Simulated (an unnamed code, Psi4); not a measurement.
# What B3LYP cost for AlSnSiH7

AlSnSiH7 has 10 atoms, and is taken here with a charge of −1 and with spin multiplicity 2. A run at the B3LYP/def2-SVPD level (136 basis functions) finished in 6.0 s in the unnamed code, on 2 threads of an Arm Neoverse V2.

Neighbour distances include: Al–Sn 2.68 Å, Al–Si 2.47 Å, Sn–H 1.73 Å, Si–H 1.51 Å. Single point, computed with Psi4 1.11. Settings: def2-SVPD (136 functions); unrestricted; density fitting; core potential; PBE. Result: energy −749.94809 hartree.

The highest filled level lies above zero in at least one run, where the extra charge is then held only by the finite basis.

Another geometry was used too. Neighbour distances include: Al–Sn 2.45 Å, Al–Si 2.26 Å, Sn–H 1.57 to 1.58 Å, Si–H 1.37 Å. The geometry need not be a minimum. Single point, computed with the unnamed code. Settings: def2-SVPD (136 functions); unrestricted; core potential. B3LYP took 6.0 s on 2 threads of an Arm Neoverse V2. Result: energy −750.31047 hartree.

The B3LYP run was launched with `dft run in.yaml --threads 2 --pin off --events-out ev --progress --plain --max-ram 4352MiB`.

Each time is the wall time of a single run on a host shared with other jobs, which makes it rough. The unnamed code was a development build of December 2026, and later builds may differ in speed. Unless noted, its times include a search for a lower state from other starts. The results hold for the settings shown, and need not be converged.
